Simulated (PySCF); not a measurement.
TlN2H4 at 4 levels of theory: results, times and hardware

TlN2H4 has 7 atoms, and is taken here with a charge of +1 and with spin multiplicity 1. A run at the ωB97X level (74 basis functions) finished in 3.6 s in PySCF, on 2 threads of an Arm Neoverse V1, building on an earlier run. Every run below took under ten seconds.

Neighbour distances: Tl–N 2.07 Å, N–H 1.04 Å. Single points with forces, run with PySCF 2.14.0. Settings: Tl def2-SVP with ECP60, N def2-SVP, H def2-SVP (74 functions); density fitting; started from an earlier run. Hardware for each run: 2 threads of an Arm Neoverse V1.

Method  Energy (hartree)  HOMO–LUMO gap (eV)  Wall time
M06-L   −284.14136        3.61                4.5 s
r²SCAN  −284.05488        3.61                4.5 s
HF      −282.35292        11.87               1.1 s
ωB97X   −284.03515        9.74                3.6 s

No ratio to M06-L is drawn for ωB97X, because of a start from an earlier run.

The ωB97X run was launched with:
    OMP_NUM_THREADS=2 python run.py

Times are wall-clock times, each measured once on a shared host, where other jobs can slow it. The results hold for the settings shown, and need not be converged.
